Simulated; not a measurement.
# What r²SCAN and CAM-B3LYP cost for C2H4FN

C2H4FN (SMILES CN=CF) has 8 atoms, and is taken here as neutral and with spin multiplicity 3, which need not be its ground state. A run at the CAM-B3LYP/aug-cc-pVDZ level (128 basis functions) finished in 16 s, on 2 threads of an Arm Neoverse V1. Every run below took under a minute.

Neighbour distances: C–F 1.35 Å, C–N 1.24 to 1.44 Å, C–H 1.09 Å. Single point with forces, computed with an electronic-structure code. Settings: aug-cc-pVDZ (128 functions); unrestricted; density fitting. CAM-B3LYP took 16 s on 2 threads of an Arm Neoverse V1. Result: energy −232.93218 hartree, dipole 1.66 D.

Another geometry was used too. Neighbour distances: C–F 1.36 Å, C–N 1.23 to 1.44 Å, C–H 1.08 to 1.09 Å. Single point, computed with an electronic-structure code. Settings: def2-SVP (76 functions); unrestricted; no search from other starts. r²SCAN-D4 took 3.9 s on 2 threads of an Intel Xeon Platinum 8259CL (Cascade Lake). Result: energy −232.70372 hartree.

The CAM-B3LYP/aug-cc-pVDZ run was launched with `dft run in.yaml --threads 2 --pin off --events-out ev --progress --plain --max-ram 4352MiB`.

Times are wall-clock times, each measured once on a host shared with other jobs, which makes it rough. The times of the program are those of a development build of December 2026. Unless noted, its times include a search for a lower state from other starts. Results belong to these settings; their convergence is not shown here.
